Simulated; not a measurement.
# What PBE and CCSD(T) cost for MgAlH2F

MgAlH2F has 5 atoms, and is taken here as neutral and with spin multiplicity 1. A run at the CCSD(T)/def2-TZVPP level (133 basis functions) took 14 s, on 2 threads of an Arm Neoverse V1. Every run below took under a minute.

Neighbour distances: Mg–Al 3.16 Å, Al–F 1.66 Å, Al–H 1.58 Å. Single points, computed with an electronic-structure code. Settings: def2-TZVPP (133 functions). Hardware for each run: 2 threads of an Arm Neoverse V1.
- PBE-D4: 1.1 s; energy −543.29877 hartree
- r²SCAN-D4: 2.7 s; energy −543.55499 hartree
- B3LYP-D4: 1.5 s; energy −543.71396 hartree
- PBE0-D4: 1.2 s; energy −543.33915 hartree, HOMO–LUMO gap 4.07 eV
- ωB97M-V: 5.5 s; energy −543.60144 hartree
- CCSD(T) (7 frozen orbitals): 14 s; energy −542.81113 hartree, correlation energy −0.57152 hartree

With matching settings and hardware, r²SCAN-D4 took about 2.4 times as long as PBE-D4, ωB97M-V about 5.0 times and CCSD(T) about 12 times.

The CCSD(T) run was launched with `dft run in.yaml --threads 2 --pin off --events-out ev --progress --plain --max-ram 4352MiB`.

Each time is the wall time of a single run on a shared host, where other jobs can slow it. The program was a development build of December 2026, and later builds may differ in speed. Unless noted, its times include a search for a lower state from other starts. The results hold for the settings shown, and need not be converged.
